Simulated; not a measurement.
Timings for CeH12O6: PBE, MP2 and more

CeH12O6 has 19 atoms, and is taken here with a charge of +3 and with spin multiplicity 2. A run at the MP2/def2-SVP level (222 basis functions) needed 13 s, on 4 threads of an AMD EPYC 9R45 (Zen 5), building on an earlier run. Every run below took under five minutes.

Neighbour distances: Ce–O 2.45 to 2.46 Å, O–H 0.99 Å. Single points, computed with an electronic-structure code. Settings: unrestricted; no search from other starts; core potential; started from an earlier run. Hardware for each run: 4 threads of an AMD EPYC 9R45 (Zen 5).

Method     Basis                      Energy (hartree)  Correlation energy (hartree)  Wall time  Notes
PBE-D4     def2-SVP (222 functions)   −931.94653        –                             7.5 s
r²SCAN-D4  def2-TZVP (351 functions)  −932.89879        –                             41 s       also forces
PBE0-D4    def2-SVP (222 functions)   −931.94900        –                             15 s
PBE-QIDH   def2-TZVP (351 functions)  −932.28116        –                             82 s       10 frozen orbitals; also forces
MP2        def2-SVP (222 functions)   −930.72414        −2.02869                      13 s       10 frozen orbitals

No ratio to PBE-D4/def2-SVP is drawn for the higher levels, because of different settings or a start from an earlier run.

The MP2/def2-SVP run was launched with:
    dft run in.yaml --threads 4 --pin off --events-out ev --progress --plain --max-ram 6963MiB

Times are wall-clock times, each measured once on a shared host, where other jobs can slow it. The times of the program are those of a development build of December 2026. The results hold for the settings shown, and need not be converged.
